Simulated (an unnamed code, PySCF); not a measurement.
# C2H7NSSi: results and run times by method

C2H7NSSi (SMILES CSC=N[SiH3]) has 12 atoms, and is taken here as neutral and with spin multiplicity 1. A run at the CCSD(T)/def2-SVP level (113 basis functions) took 7.2 s in the unnamed code, on 2 threads of an Intel Xeon Platinum 8488C (Sapphire Rapids).

Neighbour distances include: C–S 1.76 to 1.82 Å, Si–N 1.75 Å, C–N 1.27 Å, Si–H 1.49 to 1.50 Å. Single points, computed with the unnamed code. Each run used 2 threads of an Intel Xeon Platinum 8488C (Sapphire Rapids).

| Method | Basis | Energy (hartree) | Correlation energy (hartree) | Wall time | Notes |
| --- | --- | --- | --- | --- | --- |
| MP2 | def2-TZVPP (275 functions) | −821.63712 | −0.83878 | 6.0 s | 13 frozen orbitals |
| CCSD(T) | def2-SVP (113 functions) | −821.15519 | −0.75610 | 7.2 s | 13 frozen orbitals |

No ratio is drawn from the two times, since the runs differ in settings.

Another geometry was used too. Neighbour distances include: C–S 1.74 to 1.81 Å, Si–N 1.72 Å, C–N 1.25 Å, Si–H 1.46 Å. NMR calculation with field gradients, computed with PySCF 2.14.0 (with in-house routines). Settings: pcSseg-1 (134 functions); density fitting; PBE0. Result: mean C shielding 89.6 ppm, mean H shielding 27.27 ppm, HOMO–LUMO gap 6.22 eV.

Neighbour distances include: C–S 1.74 to 1.81 Å, Si–N 1.72 Å, C–N 1.25 Å, Si–H 1.46 Å. Single point, run with the unnamed code. Settings: def2-SVP (113 functions); no search from other starts. r²SCAN-D4 took 1.5 s on 2 threads of an Intel Xeon Platinum 8488C (Sapphire Rapids). Result: energy −822.39977 hartree.

The CCSD(T)/def2-SVP run was launched with `dft run input.yaml --threads 2 --pin off --max-ram 4350MiB --events-out events.jsonl --progress --plain --runs-dir runs`.

Times are wall-clock times, each measured once on a host shared with other jobs, which makes it rough. The times of the unnamed code are those of a development build of December 2026. Unless noted, its times include a search for a lower state from other starts. The results hold for the settings shown, and need not be converged.
